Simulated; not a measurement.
# SrUSe2O8: results and run times by method

The system is a periodic cell of composition SrUSe2O8. A run at the r²SCAN level (24 atoms, 4×4×2 k mesh) finished in 8.4 min, on 1 thread of an Arm Neoverse V2. Every run below took under ten minutes.

Cell: 24 atoms, space group P-1, edges of 5.672, 6.763 and 11.262 Å, angles of 104.7°, 93.7° and 109.5°, 16.19 Å³ per atom. Single points with forces, stress, populations and field gradients, run with an electronic-structure code. Settings: a 4×4×2 k mesh; no spin polarisation. Each run used 1 thread of an Arm Neoverse V2.

| Method | Basis | Gap (eV) | Pressure (GPa) | Largest force (eV/Å) | Wall time |
| --- | --- | --- | --- | --- | --- |
| PBE | PAW, 420 eV | 2.08 | 2.5 | 0.015 | 1.7 min |
| r²SCAN | PAW, 500 eV | 2.28 | −1.6 | 0.814 | 8.4 min |

No ratio is drawn from the two times, since the runs differ in settings.

The r²SCAN run was launched with `dft run input.yaml --threads 1 --pin off --max-ram 3072MiB --backend cpu --events-out ev --progress --plain --runs-dir out`.

Each time is the wall time of a single run on a shared host, where other jobs can slow it. The times of the program are those of a development build of December 2026. Gaps are read on the k mesh, which can miss the band edges. The results hold for the settings shown, and need not be converged.
